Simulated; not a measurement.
How long does CCSD(T) take for C2H5BClF?

C2H5BClF has 10 atoms, and is taken here as neutral and with spin multiplicity 1. A run at the CCSD(T)/def2-TZVPP level (236 basis functions) took 1.9 min, on 4 threads of an Arm Neoverse V2. Every run below took under five minutes.

Neighbour distances include: C–Cl 1.95 Å, B–Cl 2.08 Å, C–F 1.34 Å, C–C 1.49 Å. Single points, computed with an electronic-structure code. Hardware for each run: 4 threads of an Arm Neoverse V2.

Method     Basis                       Energy (hartree)  Correlation energy (hartree)  HOMO–LUMO gap (eV)  Dipole (D)  Wall time  Notes
PBE-D4     def2-TZVPP (236 functions)  −663.76527        –                             5.45                2.13        2.2 s      also forces
r²SCAN-D4  def2-TZVPP (236 functions)  −664.05708        –                             6.06                2.20        4.4 s      also forces
B3LYP-D4   def2-TZVPP (236 functions)  −664.22670        –                             7.48                2.16        3.7 s      also forces
PBE0-D4    def2-TZVPP (236 functions)  −663.81774        –                             7.98                –           2.4 s
ωB97X-V    def2-TZVPP (236 functions)  −664.06161        –                             12.68               –           6.5 s
B2PLYP     def2-TZVPP (236 functions)  −663.90496        –                             –                   –           4.6 s      9 frozen orbitals
MP2        def2-QZVPP (448 functions)  −663.31983        −0.96144                      –                   –           17 s       9 frozen orbitals
CCSD(T)    def2-TZVPP (236 functions)  −663.30727        −0.97062                      –                   –           1.9 min    9 frozen orbitals

With matching settings and hardware, r²SCAN-D4/def2-TZVPP took about 2.0 times as long as PBE-D4/def2-TZVPP, and B3LYP-D4/def2-TZVPP about 1.7 times. No ratio to PBE-D4/def2-TZVPP is drawn for the other higher levels, since the runs differ in settings.

The CCSD(T)/def2-TZVPP run was launched with:
    dft run in.yaml --threads 4 --pin off --events-out ev --progress --plain --max-ram 10444MiB

Times are wall-clock times, each measured once on a host shared with other jobs, which makes it rough. The times of the program are those of a development build of December 2026. Unless noted, its times include a search for a lower state from other starts. The results hold for the settings shown, and need not be converged.
